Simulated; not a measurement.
# Si32H at 3 levels of theory: results, times and hardware

The system is a supercell of composition Si32H with a charge of +1 per cell. A run at the HSE06 level (33 atoms, 1×1×1 shifted k mesh) finished in 30 s, on one NVIDIA H100 GPU and 2 threads of an AMD EPYC 7R13 (Zen 3), building on an earlier run. Every run below took under a minute.

Cell: 33 atoms, edges of 9.474 Å, angles of 109.5°, 19.84 Å³ per atom. Single points with forces, run with an electronic-structure code. Settings: a 1×1×1 shifted k mesh; no spin polarisation. Hardware for each run: one NVIDIA H100 GPU and 2 threads of an AMD EPYC 7R13 (Zen 3).

| Method | Basis | Gap (eV) | Largest force (eV/Å) | Wall time | Notes |
| --- | --- | --- | --- | --- | --- |
| PBE | PAW, 550 eV | 1.39 | 0.013 | 5.9 s |  |
| r²SCAN | PAW, 500 eV | 1.61 | 0.155 | 13 s |  |
| HSE06 | PAW, 420 eV | – | 0.156 | 30 s | started from an earlier run; also populations and analysis of states |

No ratio to PBE is drawn for r²SCAN or HSE06, since the runs differ in settings. At one k point in this cell, the results of HSE06 may be off.

Each time is the wall time of a single run on a shared host, where other jobs can slow it. Other jobs may have used the GPU too. The program was a development build of December 2026, and later builds may differ in speed. Gaps lie between the cell's highest filled and lowest empty level on the k mesh. The 1×1×1 mesh is coarse, and a denser one would cost more. The results hold for the settings shown, and need not be converged.
